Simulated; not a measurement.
# What PBEsol and HSE06 cost for Hf31AlO63

The system is a supercell of composition Hf31AlO63 with a charge of −1 per cell. A run at the HSE06 level (95 atoms, 1×1×1 shifted k mesh) finished in 2.0 min, on one NVIDIA H100 GPU and 4 threads of an AMD EPYC 7R13 (Zen 3). Every run below took under five minutes.

Cell: 95 atoms, edges of 10.457, 10.035 and 10.083 Å, angles of 90°, 11.14 Å³ per atom. Single point with forces, populations, fields on a grid and analysis of states, run with an electronic-structure code. Settings: plane waves to 420 eV with PAW; a 1×1×1 shifted k mesh; no spin polarisation; symmetry off. HSE06 took 2.0 min on one NVIDIA H100 GPU and 4 threads of an AMD EPYC 7R13 (Zen 3). Result: gap 2.66 eV, largest force 0.225 eV/Å.

Starting cell: 95 atoms, edges of 10.457, 10.035 and 10.083 Å, angles of 90°, 11.14 Å³ per atom. Its atoms' positions may differ from those above. Relaxation of the atoms, computed with an electronic-structure code. Further output: populations. Settings: plane waves to 420 eV with PAW; a 1×1×1 shifted k mesh; no spin polarisation; symmetry off. PBEsol took 53 s on one NVIDIA H100 GPU and 4 threads of an AMD EPYC 7R13 (Zen 3). Result: gap 1.72 eV.

The HSE06 run was launched with `dft run in.yaml --threads 4 --pin off --max-ram 61750MiB --runs-dir r --events-out ev --progress --plain --backend cuda --devices 0, --max-vram 37GiB`.

Each time is the wall time of a single run on a host shared with other jobs, which makes it rough. Other jobs may have used the GPU too. The times of the program are those of a development build of December 2026. Gaps lie between the cell's highest filled and lowest empty level on the k mesh. The results hold for the settings shown, and need not be converged.
